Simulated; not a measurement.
# The cost of calculations on AlSiPH3

AlSiPH3 (SMILES [AlH2][Si]#[PH+]) has 6 atoms, and is taken here with a charge of +1 and with spin multiplicity 1. A run at the r²SCAN-D4/def2-SVP level (69 basis functions) took 0.52 s, on 2 threads of an Intel Xeon 6975P-C (Granite Rapids). Every run below took under ten seconds.

Neighbour distances: Si–P 2.10 Å, Al–Si 2.47 Å, P–H 1.42 Å, Al–H 1.55 Å. Single points, computed with an electronic-structure code. Hardware for each run: 2 threads of an Intel Xeon 6975P-C (Granite Rapids).
- r²SCAN-D4 (def2-SVP, 69 functions; no search from other starts): 0.52 s; energy −874.35852 hartree, HOMO–LUMO gap 1.59 eV
- HF (STO-3G, 30 functions): 0.08 s; energy −863.02706 hartree

No ratio is drawn from the two times, since the runs differ in settings.

The r²SCAN-D4/def2-SVP run was launched with `dft run input.yaml --threads 2 --pin off --max-ram 4350MiB --events-out events.jsonl --progress --plain --runs-dir runs`.

Times are wall-clock times, each measured once on a shared host, where other jobs can slow it. The program was a development build of December 2026, and later builds may differ in speed. Unless noted, its times include a search for a lower state from other starts. The results hold for the settings shown, and need not be converged.
